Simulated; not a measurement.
# Timings for Sr27Zr26O81: PBEsol and HSE06

The system is a supercell of composition Sr27Zr26O81 with a charge of −4 per cell. A run at the HSE06 level (134 atoms, 1×1×1 shifted k mesh) needed 77 s, on one NVIDIA H100 GPU and 11 threads of an AMD EPYC 7R13 (Zen 3). Every run below took under five minutes.

Cell: 134 atoms, edges of 12.390 Å, angles of 90°, 14.19 Å³ per atom. Single point with forces, populations and analysis of states, computed with an electronic-structure code. Settings: plane waves to 420 eV with PAW; a 1×1×1 shifted k mesh; no spin polarisation; symmetry off. HSE06 took 77 s on one NVIDIA H100 GPU and 11 threads of an AMD EPYC 7R13 (Zen 3). Result: gap 5.36 eV, largest force 0.307 eV/Å.

Starting cell: 134 atoms, edges of 12.390 Å, angles of 90°, 14.19 Å³ per atom. Its atoms' positions may differ from those above. Relaxation of the atoms, computed with an electronic-structure code. Further output: populations and fields on a grid. Settings: plane waves to 420 eV with PAW; a 1×1×1 shifted k mesh; no spin polarisation; symmetry off. PBEsol took 85 s on one NVIDIA H100 GPU and 11 threads of an AMD EPYC 7R13 (Zen 3). Result: gap 3.73 eV.

The HSE06 run was launched with `dft run in.yaml --threads 11 --pin off --max-ram 112100MiB --runs-dir r --events-out ev --progress --plain --backend cuda --devices 0, --max-vram 75GiB`.

Times are wall-clock times, each measured once on a host shared with other jobs, which makes it rough. Other jobs may have used the GPU too. The program was a development build of December 2026, and later builds may differ in speed. Gaps lie between the cell's highest filled and lowest empty level on the k mesh. The results hold for the settings shown, and need not be converged.
